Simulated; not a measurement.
C6H10O at 7 levels of theory: results, times and hardware

C6H10O (SMILES OC1=CCCCC1) has 17 atoms, and is taken here as neutral and with spin multiplicity 1. A run at the B2PLYP/def2-TZVPP level finished in 18 s, on 8 threads of an Intel Xeon at 2.5 GHz (Skylake/Cascade Lake). Every run below took under a minute.

Neighbour distances: C–O 1.36 Å, C–C 1.33 to 1.52 Å, O–H 0.96 Å, C–H 1.09 to 1.10 Å. Single points, computed with an electronic-structure code. Settings: def2-TZVPP. Each one ran with 8 threads of an Intel Xeon at 2.5 GHz (Skylake/Cascade Lake).

Method     Energy (hartree)  Wall time  Notes
LDA        −307.26520        4.2 s
PBE-D4     −309.60623        5.5 s
r²SCAN-D4  −309.81646        8.2 s
B3LYP-D4   −310.02359        7.6 s
PBE0-D4    −309.64146        7.8 s
ωB97M-V    −309.85523        14 s
B2PLYP     −309.72321        18 s       7 frozen orbitals

On like hardware and at like settings, r²SCAN-D4 took about 1.5 times as long as PBE-D4, ωB97M-V about 2.6 times and B2PLYP about 3.3 times.

The B2PLYP run was launched with:
    dft run input.yaml --threads 8 --pin off --max-ram 22528MiB --backend cpu --events-out ev --progress --plain --runs-dir out

Each time is the wall time of a single run on a shared host, where other jobs can slow it. The times of the program are those of a development build of December 2026. Unless noted, its times include a search for a lower state from other starts. Results belong to these settings; their convergence is not shown here.
